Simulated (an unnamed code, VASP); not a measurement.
# How long does HSE06 take for Cs2SnI6?

The system is a crystal of composition Cs2SnI6. A run at the HSE06 level (9 atoms, 4×4×4 k mesh) finished in 2.5 min in the unnamed code, on one NVIDIA H100 GPU and 2 threads of an AMD EPYC 7R13 (Zen 3).

Cell: 9 atoms, space group Fm-3m, edges of 8.222 Å, angles of 60°, 43.67 Å³ per atom. Single points with forces, stress and bands on a path, computed with the unnamed code. Settings: a 4×4×4 k mesh; no spin polarisation.

| Method | Basis | Gap (eV) | Pressure (GPa) | Largest force (eV/Å) | Wall time | Hardware | Notes |
| --- | --- | --- | --- | --- | --- | --- | --- |
| PBE | PAW, 420 eV | 0.16 | 1.6 | 0.279 | 20 s | 2 threads, AMD EPYC 7R13 (Zen 3) |  |
| r²SCAN | PAW, 500 eV | 0.42 | 0.9 | 0.161 | 16 s | 2 threads, AMD EPYC 7R13 (Zen 3) | also fields on a grid |
| HSE06 | PAW, 420 eV | 0.92 | 0.8 | 0.009 | 2.5 min | 1 × NVIDIA H100 + 2 threads, AMD EPYC 7R13 (Zen 3) |  |
| PBE0 | PAW, 420 eV | 1.57 | 0.8 | 0.002 | 2.5 min | 1 × NVIDIA H100 + 2 threads, AMD EPYC 7R13 (Zen 3) |  |

No ratio to PBE is drawn for r²SCAN, HSE06 or PBE0, since the runs differ in hardware or settings. The gap is 0.76 eV wider with HSE06 than with PBE.

Another cell: 9 atoms, space group Fm-3m, edges of 8.373 Å, angles of 60°, 46.11 Å³ per atom. Single points with forces and stress, computed with VASP 6.6.1. Settings: no spin polarisation.

| Method | Basis | k mesh | Gap (eV) | Pressure (GPa) | Largest force (eV/Å) | Hardware | Notes |
| --- | --- | --- | --- | --- | --- | --- | --- |
| PBE | PAW (Cs_sv, I, Sn_d), 500 eV | 4×4×4 | 0.21 | 0.6 | 0.116 | 1 MPI rank, Intel Xeon Platinum 8259CL (Cascade Lake) |  |
| r²SCAN | PAW (Cs_sv, I, Sn_d), 550 eV | 4×4×4 | 0.46 | 0.0 | 0.002 | 1 MPI rank, Intel Xeon 6975P-C (Granite Rapids) |  |
| r²SCANh | PAW (Cs_sv, I, Sn_d), 440 eV | 2×2×2 | 1.00 | −0.1 | 0.137 | 1 MPI rank, Intel Xeon Platinum 8259CL (Cascade Lake) | PRECFOCK = Fast |

Starting cell: 9 atoms, space group Fm-3m, edges of 8.513 Å, angles of 60°, 48.47 Å³ per atom. Relaxations of cell and atoms, computed with the unnamed code. Settings: a 4×4×4 k mesh; no spin polarisation. Each one ran with 8 threads of an Arm Neoverse N1.

| Method | Basis | Relaxed volume (Å³/atom) | Gap (eV) | Wall time | Notes |
| --- | --- | --- | --- | --- | --- |
| PBEsol | PAW, 420 eV | 42.84 | none | 26 s | also fields on a grid |
| r²SCAN | PAW, 500 eV | 46.11 | 0.46 | 50 s |  |

No ratio is drawn from the two times, since the runs differ in settings.

The r²SCAN (unnamed code, relaxation) run was launched with `dft run input.yaml --threads 8 --pin off --max-ram 20275MiB --backend cpu --events-out ev --progress --plain --runs-dir out`.

Each time is the wall time of a single run on a shared host, where other jobs can slow it. Other jobs may have used the GPU too. The times of the unnamed code are those of a development build of December 2026. Gaps are read on the k mesh, which can miss the band edges. The results hold for the settings shown, and need not be converged.
